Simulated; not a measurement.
The cost of calculations on SnSi47Cl8

The system is a slab of composition SnSi47Cl8. A run at the HSE06 level (56 atoms, 2×2×1 k mesh) took 30 s, on one NVIDIA GB200 GPU and 8 threads of an Arm Neoverse V2. Every run below took under a minute.

Cell: 56 atoms, edges of 7.683, 7.683 and 31.967 Å, angles of 90°, 90° and 120°. Single point with forces, populations and analysis of states, computed with an electronic-structure code. Settings: plane waves to 420 eV with PAW; a 2×2×1 k mesh; no spin polarisation. HSE06 took 30 s on one NVIDIA GB200 GPU and 8 threads of an Arm Neoverse V2. Result: gap 1.20 eV, largest force 0.138 eV/Å.

Starting cell: 56 atoms, edges of 7.683, 7.683 and 31.967 Å, angles of 90°, 90° and 120°. Its atoms' positions may differ from those above. Relaxation of the atoms, computed with an electronic-structure code. Further output: populations. Settings: plane waves to 420 eV with PAW; a 3×3×1 k mesh; no spin polarisation. PBEsol took 5.1 s on one NVIDIA GB200 GPU and 8 threads of an Arm Neoverse V2. Result: gap 0.47 eV.

The HSE06 run was launched with:
    dft run in.yaml --threads 8 --pin off --max-ram 118750MiB --runs-dir r --events-out ev --progress --plain --backend cuda --devices 0, --max-vram 170GiB

Times are wall-clock times, each measured once on a host shared with other jobs, which makes it rough. Other jobs may have used the GPU too. The program was a development build of December 2026, and later builds may differ in speed. Gaps lie between the cell's highest filled and lowest empty level on the k mesh. The results hold for the settings shown, and need not be converged.
